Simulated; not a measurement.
# CH3Se at 2 levels of theory: results, times and hardware

CH3Se (SMILES C[Se-]) has 5 atoms, and is taken here with a charge of −1 and with spin multiplicity 3, which need not be its ground state. A run at the PBE0/def2-TZVPD level (121 basis functions) took 57 s, on 1 thread of an Arm Neoverse V2. Every run below took under a minute.

Neighbour distances: C–Se 1.98 Å, C–H 1.10 Å. Single point, run with an electronic-structure code. Settings: def2-TZVPD (121 functions); unrestricted. PBE0 took 57 s on 1 thread of an Arm Neoverse V2. Result: energy −2441.07553 hartree.

Another geometry was used too. Neighbour distances: C–Se 1.94 Å, C–H 1.09 Å. Single point, computed with an electronic-structure code. Settings: def2-SVPD (85 functions); unrestricted; no search from other starts. r²SCAN-D4 took 22 s on 1 thread of an Arm Neoverse V2. Result: energy −2441.02959 hartree.

The PBE0/def2-TZVPD run was launched with `dft run input.yaml --threads 1 --pin off --max-ram 2610MiB --events-out events.jsonl --progress --plain --runs-dir runs`.

Times are wall-clock times, each measured once on a shared host, where other jobs can slow it. The times of the program are those of a development build of December 2026. Unless noted, its times include a search for a lower state from other starts. Results belong to these settings; their convergence is not shown here.
